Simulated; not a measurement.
# What PBE and r²SCAN cost for Hf2Br3

The system is a crystal of composition Hf2Br3. A run at the r²SCAN level (5 atoms, 12×12×12 k mesh) finished in 63 s, on 1 thread of an Intel Xeon 6975P-C (Granite Rapids). Every run below took under five minutes.

Cell: 5 atoms, space group R-3m, edges of 13.216 Å, angles of 14.6°, 25.49 Å³ per atom. Single points with forces and stress, run with an electronic-structure code. Settings: a 12×12×12 k mesh; no spin polarisation. Each one ran with 1 thread of an Intel Xeon 6975P-C (Granite Rapids).

| Method | Basis | Gap (eV) | Pressure (GPa) | Largest force (eV/Å) | Wall time | Notes |
| --- | --- | --- | --- | --- | --- | --- |
| PBE | PAW, 420 eV | none | 0.0 | 0.000 | 1.9 min | also bands on a path, DOS, Bader charges, populations and fields on a grid |
| r²SCAN | PAW, 500 eV | none | −0.9 | 0.079 | 63 s |  |

No ratio is drawn from the two times, since the runs differ in settings.

The r²SCAN run was launched with `dft run input.yaml --threads 1 --pin off --max-ram 2560MiB --backend cpu --events-out ev --progress --plain --runs-dir out`.

Times are wall-clock times, each measured once on a host shared with other jobs, which makes it rough. The program was a development build of December 2026, and later builds may differ in speed. The results hold for the settings shown, and need not be converged.
